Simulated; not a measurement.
Timings for K2PtSe2: PBE and r²SCAN

The system is a crystal of composition K2PtSe2. A relaxation of cell and atoms at the r²SCAN level (5 atoms, 8×8×8 k mesh) finished in 99 s, on 1 thread of an Intel Xeon 6975P-C (Granite Rapids). Every run below took under five minutes.

Starting cell: 5 atoms, space group Immm, edges of 6.387 Å, angles of 145.7°, 109.4° and 80.9°, 27.04 Å³ per atom. Relaxations of cell and atoms, computed with an electronic-structure code. Settings: an 8×8×8 k mesh; no spin polarisation.

Method      Basis        Relaxed volume (Å³/atom)  Gap (eV)  Wall time  Hardware                                       Notes
PBE-D3(BJ)  PAW, 420 eV  26.30                     0.93      1.7 min    1 thread, Arm Neoverse V2
r²SCAN      PAW, 500 eV  27.05                     1.21      99 s       1 thread, Intel Xeon 6975P-C (Granite Rapids)  also fields on a grid

No cost ratio is given, since the runs differ in hardware and settings.

The r²SCAN run was launched with:
    dft run input.yaml --threads 1 --pin off --max-ram 2560MiB --backend cpu --events-out ev --progress --plain --runs-dir out

Each time is the wall time of a single run on a shared host, where other jobs can slow it. The program was a development build of December 2026, and later builds may differ in speed. Gaps are read on the k mesh, which can miss the band edges. The results hold for the settings shown, and need not be converged.
